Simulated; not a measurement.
# Timings for C6H7ClO2: r²SCAN, CCSD(T) and more

C6H7ClO2 (SMILES O=COC1=CCC(Cl)C1) has 16 atoms, and is taken here as neutral and with spin multiplicity 1. A run at the CCSD(T)/def2-SVP level (165 basis functions) took 71 s, on 4 threads of an Arm Neoverse V1. Every run below took under five minutes.

Neighbour distances: C–Cl 1.82 Å, C–O 1.21 to 1.38 Å, C–C 1.35 to 1.55 Å, C–H 1.09 to 1.12 Å. Single points, computed with an electronic-structure code. Each one ran with 4 threads of an Arm Neoverse V1.
- MP2 (def2-TZVPP, 388 functions; 13 frozen orbitals): 15 s; energy −842.27039 hartree, correlation energy −1.62238 hartree
- CCSD(T) (def2-SVP, 165 functions; 13 frozen orbitals): 71 s; energy −841.46157 hartree, correlation energy −1.40777 hartree

No ratio is drawn from the two times, since the runs differ in settings.

Another geometry was used too. Neighbour distances: C–Cl 1.79 Å, C–O 1.19 to 1.38 Å, C–C 1.33 to 1.54 Å, C–H 1.07 to 1.10 Å. Single point, run with an electronic-structure code. Settings: def2-SVP (165 functions); no search from other starts. r²SCAN-D4 took 2.6 s on 4 threads of an Arm Neoverse V1. Result: energy −842.81780 hartree.

The CCSD(T)/def2-SVP run was launched with `dft run input.yaml --threads 4 --pin off --max-ram 7830MiB --events-out events.jsonl --progress --plain --runs-dir runs`.

Times are wall-clock times, each measured once on a shared host, where other jobs can slow it. The program was a development build of December 2026, and later builds may differ in speed. Unless noted, its times include a search for a lower state from other starts. The results hold for the settings shown, and need not be converged.
